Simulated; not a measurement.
Ga4SbP3: results and run times by method

The system is a crystal of composition Ga4SbP3. A run at the HSE06 level (8 atoms, 4×2×2 k mesh) finished in 1.7 min, on 4 threads of an Arm Neoverse V1. Every run below took under five minutes.

Cell: 8 atoms, space group Amm2, edges of 3.976, 6.894 and 6.894 Å, angles of 70.5°, 90° and 90°, 22.27 Å³ per atom. Single points with forces, stress and bands on a path, computed with an electronic-structure code. Settings: no spin polarisation. Each one ran with 4 threads of an Arm Neoverse V1.

Method  Basis        k mesh  Gap (eV)  Pressure (GPa)  Largest force (eV/Å)  Wall time  Notes
PBE     PAW, 420 eV  6×4×4   0.10      2.3             0.068                 25 s
r²SCAN  PAW, 500 eV  6×4×4   0.46      0.0             0.002                 20 s       also fields on a grid
HSE06   PAW, 420 eV  4×2×2   0.86      0.4             0.079                 1.7 min

No ratio to PBE is drawn for r²SCAN or HSE06, since the runs differ in settings.

Starting cell: 8 atoms, space group Amm2, edges of 4.016, 6.974 and 6.974 Å, angles of 70.5°, 90° and 90°, 23.02 Å³ per atom. Relaxation of cell and atoms, computed with an electronic-structure code. Settings: plane waves to 500 eV with PAW; a 6×4×4 k mesh; no spin polarisation. r²SCAN took 60 s on 4 threads of an Arm Neoverse V1. Result: relaxed volume 22.27 Å³/atom, gap 0.46 eV.

The HSE06 run was launched with:
    dft run input.yaml --threads 4 --pin off --max-ram 6451MiB --backend cpu --events-out ev --progress --plain --runs-dir out

Times are wall-clock times, each measured once on a host shared with other jobs, which makes it rough. The times of the program are those of a development build of December 2026. Gaps are read on the k mesh, which can miss the band edges. The results hold for the settings shown, and need not be converged.
